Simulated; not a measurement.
# Timings for GaSiH2OClF2: HF and r²SCAN

GaSiH2OClF2 has 8 atoms, and is taken here as neutral and with spin multiplicity 1. A run at the r²SCAN-D4/def2-SVP level (120 basis functions) took 3.3 s, on 2 threads of an Arm Neoverse V2. Every run below took under ten seconds.

Neighbour distances include: Ga–Cl 2.31 Å, Ga–Si 2.77 Å, Ga–F 1.74 Å, Ga–O 1.95 Å. Single points, computed with an electronic-structure code. Each run used 2 threads of an Arm Neoverse V2.

| Method | Basis | Energy (hartree) | HOMO–LUMO gap (eV) | Wall time | Notes |
| --- | --- | --- | --- | --- | --- |
| r²SCAN-D4 | def2-SVP (120 functions) | −2950.00358 | 7.50 | 3.3 s | no search from other starts |
| HF | STO-3G (53 functions) | −2912.26706 | – | 0.42 s |  |

No ratio is drawn from the two times, since the runs differ in settings.

The r²SCAN-D4/def2-SVP run was launched with `dft run input.yaml --threads 2 --pin off --max-ram 4350MiB --events-out events.jsonl --progress --plain --runs-dir runs`.

Each time is the wall time of a single run on a shared host, where other jobs can slow it. The program was a development build of December 2026, and later builds may differ in speed. Unless noted, its times include a search for a lower state from other starts. The results hold for the settings shown, and need not be converged.
